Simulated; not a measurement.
# BSi7O15 at 3 levels of theory: results, times and hardware

The system is a supercell of composition BSi7O15 with a charge of +1 per cell. A run at the HSE06 level (23 atoms, 1×1×1 shifted k mesh) finished in 9.0 s, on 8 threads of an Arm Neoverse V1, building on an earlier run. Every run below took under a minute.

Cell: 23 atoms, edges of 8.726, 8.726 and 7.186 Å, angles of 65.7°, 65.7° and 48.6°, 15.93 Å³ per atom. Single points with forces, run with an electronic-structure code. Settings: a 1×1×1 shifted k mesh; no spin polarisation.
- PBE (plane waves to 550 eV with PAW (an earlier set)): 1.9 s on 8 threads of an Arm Neoverse V1; gap 4.59 eV, largest force 0.025 eV/Å
- r²SCAN (plane waves to 500 eV with PAW (an earlier set)): 2.8 s on 8 threads of an Arm Neoverse V1; gap 5.27 eV, largest force 0.497 eV/Å
- HSE06 (plane waves to 420 eV with PAW (an earlier set); started from an earlier run; also populations and analysis of states): 9.0 s on 8 threads of an Arm Neoverse V1; gap 6.46 eV, largest force 0.604 eV/Å
- HSE06 (plane waves to 420 eV with PAW (an earlier set); started from an earlier run; also populations and analysis of states): 12 s on one NVIDIA H100 GPU and 2 threads of an AMD EPYC 7R13 (Zen 3); gap 6.46 eV, largest force 0.604 eV/Å

No ratio to PBE is drawn for r²SCAN, HSE06 (CPU) or HSE06 (GPU), since the runs differ in hardware or settings.

The HSE06 (CPU) run was launched with `dft run input.yaml --threads 8 --pin off --max-ram 18841MiB --backend cpu --events-out ev --progress --plain --runs-dir out`.

Each time is the wall time of a single run on a host shared with other jobs, which makes it rough. Other jobs may have used the GPU too. The program was a development build of December 2026, and later builds may differ in speed. Gaps lie between the cell's highest filled and lowest empty level on the k mesh. The 1×1×1 mesh is coarse, and a denser one would cost more. The results hold for the settings shown, and need not be converged.
